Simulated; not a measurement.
# The cost of calculations on C2H7FGaNO

C2H7FGaNO (SMILES C[N](C)[Ga]([OH])[F]) has 13 atoms, and is taken here as neutral and with spin multiplicity 1. A run at the CCSD(T)/def2-TZVPP level (301 basis functions) took 6.0 s, on one NVIDIA H100 GPU and 2 threads of an AMD EPYC 7R13 (Zen 3). Every run below took under ten seconds.

Neighbour distances include: Ga–F 1.76 Å, Ga–O 1.77 Å, Ga–N 1.79 Å, C–N 1.44 Å. Single points, run with an electronic-structure code. Hardware for each run: one NVIDIA H100 GPU and 2 threads of an AMD EPYC 7R13 (Zen 3).

| Method | Basis | Energy (hartree) | Correlation energy (hartree) | HOMO–LUMO gap (eV) | Dipole (D) | Wall time | Notes |
| --- | --- | --- | --- | --- | --- | --- | --- |
| PBE-D4 | def2-TZVPP (301 functions) | −2234.67955 | – | 3.71 | 1.34 | 2.4 s | also forces |
| r²SCAN-D4 | def2-TZVPP (301 functions) | −2235.15048 | – | 4.29 | 1.35 | 2.9 s | also forces |
| B3LYP-D4 | def2-TZVPP (301 functions) | −2235.38672 | – | 5.41 | 1.35 | 2.7 s | also forces |
| PBE0-D4 | def2-TZVPP (301 functions) | −2234.73194 | – | 5.97 | – | 2.2 s |  |
| ωB97X-V | def2-TZVPP (301 functions) | −2235.04056 | – | 10.42 | – | 3.8 s |  |
| B2PLYP | def2-TZVPP (301 functions) | −2234.73616 | – | – | – | 3.9 s | 14 frozen orbitals |
| MP2 | def2-QZVPP (584 functions) | −2233.69316 | −1.60971 | – | – | 6.5 s | 14 frozen orbitals |
| CCSD(T) | def2-TZVPP (301 functions) | −2233.37889 | −1.35124 | – | – | 6.0 s | 14 frozen orbitals |

No ratio to PBE-D4/def2-TZVPP is drawn for the higher levels, because of different settings or a GPU on a shared host.

The CCSD(T)/def2-TZVPP run was launched with `dft run in.yaml --threads 2 --pin off --events-out ev --progress --plain --max-ram 22528MiB --backend cuda --devices 0, --max-vram 18GiB`.

Each time is the wall time of a single run on a shared host, where other jobs can slow it. Other jobs may have used the GPU too. The times of the program are those of a development build of December 2026. Unless noted, its times include a search for a lower state from other starts. Results belong to these settings; their convergence is not shown here.
